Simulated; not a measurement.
C19H16F2O3S2: results and run times by method

C19H16F2O3S2 (SMILES C[S+](c1ccccc1)c1ccccc1.O=S(=O)([O-])c1ccc(F)cc1F) has 42 atoms, and is taken here as neutral and with spin multiplicity 3, which need not be its ground state. A run at the PBE0-D4/def2-TZVP level (914 basis functions) finished in 13 s, on one NVIDIA H100 GPU and 2 threads of an AMD EPYC 7R13 (Zen 3). Every run below took under a minute.

Neighbour distances include: S–O 1.48 to 1.52 Å, C–S 1.81 to 1.83 Å, C–F 1.35 Å, C–C 1.40 to 1.41 Å. No bond of normal length joins C13H13S and C6H3F2O3S, which come within 1.88 Å. Single points, run with an electronic-structure code. Settings: def2-TZVP (914 functions); unrestricted; no search from other starts; density fitting. Each one ran with one NVIDIA H100 GPU and 2 threads of an AMD EPYC 7R13 (Zen 3).

Method   Energy (hartree)  Wall time  Notes
PBE-D4   −1954.06042       18 s       started from an earlier run
PBE0-D4  −1954.14170       13 s

No ratio is drawn from the two times, since the runs differ in settings.

The PBE0-D4 run was launched with:
    dft run in.yaml --threads 2 --pin off --events-out ev --progress --plain --max-ram 32768MiB --backend cuda --devices 0, --max-vram 18GiB

Each time is the wall time of a single run on a host shared with other jobs, which makes it rough. Other jobs may have used the GPU too. The times of the program are those of a development build of December 2026. The results hold for the settings shown, and need not be converged.
